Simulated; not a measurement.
The cost of calculations on CH4FNZn

CH4FNZn (SMILES [NH2][Zn][CH2]F) has 8 atoms, and is taken here as neutral and with spin multiplicity 1. A run at the CCSD(T)/def2-TZVPP level (213 basis functions) finished in 2.1 min, on 2 threads of an Arm Neoverse V2. Every run below took under five minutes.

Neighbour distances include: Zn–N 1.82 Å, Zn–C 1.95 Å, C–F 1.40 Å, N–H 1.01 Å. Single points, run with an electronic-structure code. Each run used 2 threads of an Arm Neoverse V2.

Method      Basis                       Energy (hartree)  Correlation energy (hartree)  HOMO–LUMO gap (eV)  Dipole (D)  Wall time  Notes
LDA         def2-TZVPP (213 functions)  −1970.22466       –                             4.62                –           1.4 s
BLYP-D4     def2-TZVPP (213 functions)  −1974.62837       –                             4.45                –           2.2 s
B97M-V      def2-TZVPP (213 functions)  −1974.17003       –                             4.89                –           12 s
r²SCAN-D4   def2-TZVPP (213 functions)  −1974.46601       –                             5.22                1.16        5.5 s      also forces
HSE06-D4    def2-TZVPP (213 functions)  −1974.10966       –                             5.91                –           3.9 s
PBE0-D4     def2-TZVPP (213 functions)  −1974.12075       –                             6.68                –           3.0 s
r²SCANh-D4  def2-TZVPP (213 functions)  −1974.43862       –                             5.99                –           6.0 s
B2PLYP      def2-TZVPP (213 functions)  −1974.16310       –                             –                   –           5.5 s      12 frozen orbitals
MP2         def2-QZVPP (391 functions)  −1973.24062       −1.24385                      –                   –           18 s       12 frozen orbitals
RPA@PBE     def2-TZVPP (213 functions)  −1973.52270       −1.65013                      –                   –           5.5 s      12 frozen orbitals
CCSD(T)     def2-TZVPP (213 functions)  −1973.10858       −1.16302                      –                   –           2.1 min    12 frozen orbitals

With matching settings and hardware, B2PLYP/def2-TZVPP took about 4.1 times as long as LDA/def2-TZVPP, RPA@PBE/def2-TZVPP about 4.1 times and CCSD(T)/def2-TZVPP about 95 times. No ratio to LDA/def2-TZVPP is drawn for r²SCAN-D4/def2-TZVPP or MP2/def2-QZVPP, since the runs differ in settings.

The CCSD(T)/def2-TZVPP run was launched with:
    dft run in.yaml --threads 2 --pin off --events-out ev --progress --plain --max-ram 4352MiB

Times are wall-clock times, each measured once on a shared host, where other jobs can slow it. The times of the program are those of a development build of December 2026. Unless noted, its times include a search for a lower state from other starts. The results hold for the settings shown, and need not be converged.
